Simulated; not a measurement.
Mo24CHS47: results and run times by method

The system is a supercell of composition Mo24CHS47 with a charge of +1 per cell. A run at the HSE06 level (73 atoms, 1×1×1 shifted k mesh) needed 24 s, on one NVIDIA H100 GPU and 4 threads of an AMD EPYC 7R13 (Zen 3), building on an earlier run.

Cell: 73 atoms, edges of 10.816, 10.816 and 12.083 Å, angles of 90°, 90° and 120°, 16.77 Å³ per atom. Single points with forces, run with an electronic-structure code. Settings: no spin polarisation. Each one ran with one NVIDIA H100 GPU and 4 threads of an AMD EPYC 7R13 (Zen 3).

Method  Basis                         k mesh         Gap (eV)  Largest force (eV/Å)  Wall time  Notes
PBE     PAW (an earlier set), 420 eV  2×2×2 shifted  0.19      0.146                 8.2 s      started from an earlier run; also populations and analysis of states
r²SCAN  PAW (an earlier set), 500 eV  1×1×1 shifted  0.33      0.209                 3.7 s
HSE06   PAW (an earlier set), 420 eV  1×1×1 shifted  –         0.579                 24 s       started from an earlier run; also populations and analysis of states

No ratio to PBE is drawn for r²SCAN or HSE06, since the runs differ in settings. At one k point in this cell, the results of HSE06 may be off.

Each time is the wall time of a single run on a shared host, where other jobs can slow it. Other jobs may have used the GPU too. The times of the program are those of a development build of December 2026. Gaps lie between the cell's highest filled and lowest empty level on the k mesh. Results belong to these settings; their convergence is not shown here.
